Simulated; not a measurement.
# How long does r²SCAN take for AgI?

The system is a crystal of composition AgI. A run at the r²SCAN level (16 atoms, 4×4×4 k mesh) finished in 14 min, on 1 thread of an Arm Neoverse V1.

Cell: 16 atoms, space group Pa-3, edges of 8.063 Å, angles of 90°, 32.76 Å³ per atom. Single points with forces and stress, computed with an electronic-structure code. Settings: no spin polarisation.
- LDA (plane waves to 420 eV with PAW; 4×4×4 mesh; also bands on a path, DOS, populations and fields on a grid): 9.3 min on 1 thread of an Arm Neoverse V1; gap 0.72 eV, pressure −4.4 GPa, largest force 0.146 eV/Å
- PBE (plane waves to 420 eV with PAW; 2×2×2 mesh): 6.9 s on 4 threads of an Arm Neoverse V1; gap 0.98 eV, pressure 0.0 GPa, largest force 0.005 eV/Å
- r²SCAN (plane waves to 500 eV with PAW; 4×4×4 mesh; also bands on a path, DOS, populations and fields on a grid): 14 min on 1 thread of an Arm Neoverse V1; gap 1.48 eV, pressure −0.7 GPa, largest force 0.022 eV/Å

No ratio to PBE is drawn for r²SCAN, since the runs differ in hardware and settings.

The r²SCAN run was launched with `dft run input.yaml --threads 1 --pin off --max-ram 2560MiB --backend cpu --events-out ev --progress --plain --runs-dir out`.

Each time is the wall time of a single run on a shared host, where other jobs can slow it. The program was a development build of December 2026, and later builds may differ in speed. Gaps are read on the k mesh, which can miss the band edges. Results belong to these settings; their convergence is not shown here.
